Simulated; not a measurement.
# How long does r²SCAN take for CHAlBCu?

CHAlBCu has 5 atoms, and is taken here as neutral and with spin multiplicity 1. A run at the r²SCAN-D4/def2-SVP level (82 basis functions) finished in 6.3 s, on 1 thread of an AMD EPYC (Zen 3).

Neighbour distances: Cu–B 1.95 Å, Al–C 1.99 Å, B–C 1.39 Å, C–H 1.09 Å. Single points, run with an electronic-structure code. Each run used 1 thread of an AMD EPYC (Zen 3).
- r²SCAN-D4 (def2-SVP, 82 functions; no search from other starts): 6.3 s; energy −1945.97387 hartree
- HF (STO-3G, 38 functions): 11 s; energy −1921.54905 hartree

No ratio is drawn from the two times, since the runs differ in settings. A busy host probably lengthened the run of HF/STO-3G.

The r²SCAN-D4/def2-SVP run was launched with `dft run input.yaml --threads 1 --pin off --max-ram 2610MiB --events-out events.jsonl --progress --plain --runs-dir runs`.

Each time is the wall time of a single run on a host shared with other jobs, which makes it rough. The program was a development build of December 2026, and later builds may differ in speed. Unless noted, its times include a search for a lower state from other starts. The results hold for the settings shown, and need not be converged.
